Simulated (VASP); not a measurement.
What PBE and HSE06 cost for CuAs2

The system is a periodic cell of composition CuAs2. A run at the HSE06 level (3 atoms, 5×5×5 k mesh) finished in 34 min in VASP, with 1 MPI rank on an Intel Xeon Platinum 8488C (Sapphire Rapids).

Cell: 3 atoms, edges of 4.278 Å, angles of 120.2°, 120.2° and 89.7°, 18.41 Å³ per atom. Single points with forces and stress, computed with VASP 6.6.1. Settings: plane waves to 520 eV with PAW (As, Cu); no spin polarisation.

Method  k mesh  Gap (eV)  Pressure (GPa)  Largest force (eV/Å)  Wall time  Hardware                                                 Notes
PBE     9×9×9   none      0.5             0.000                 50 s       1 MPI rank, Intel Xeon 6975P-C (Granite Rapids)
r²SCAN  9×9×9   none      −1.9            0.000                 2.6 min    1 MPI rank, Intel Xeon Platinum 8488C (Sapphire Rapids)  also fields on a grid
HSE06   5×5×5   none      −3.0            0.000                 34 min     1 MPI rank, Intel Xeon Platinum 8488C (Sapphire Rapids)
PBE0    5×5×6   none      −2.5            0.014                 2.7 h      1 MPI rank, Intel Xeon (Emerald Rapids)                  symmetry off; also fields on a grid

No ratio to PBE is drawn for r²SCAN, HSE06 or PBE0, since the runs differ in hardware and settings. The times of HSE06 and PBE0 include a first step with PBE, which took 12 s and 36 s. A busy host probably lengthened the run of r²SCAN.

The starting cell is the same as above. Relaxations of cell and atoms, run with VASP 6.6.1. Settings: plane waves to 600 eV with PAW (As, Cu); no spin polarisation.

Method  k mesh    Relaxed volume (Å³/atom)  Gap (eV)  Wall time  Hardware
LDA     14×14×14  17.23                     none      3.8 min    1 MPI rank, Intel Xeon 6975P-C (Granite Rapids)
r²SCAN  9×9×9     18.00                     none      19 min     1 MPI rank, Intel Xeon Platinum 8488C (Sapphire Rapids)

No ratio is drawn from the two times, since the runs differ in hardware and settings.

Each step of the HSE06 run was launched with:
    mpirun -np 1 vasp_std > vasp.out

Each time is the wall time of a single run on a host shared with other jobs, which makes it rough. Results belong to these settings; their convergence is not shown here.
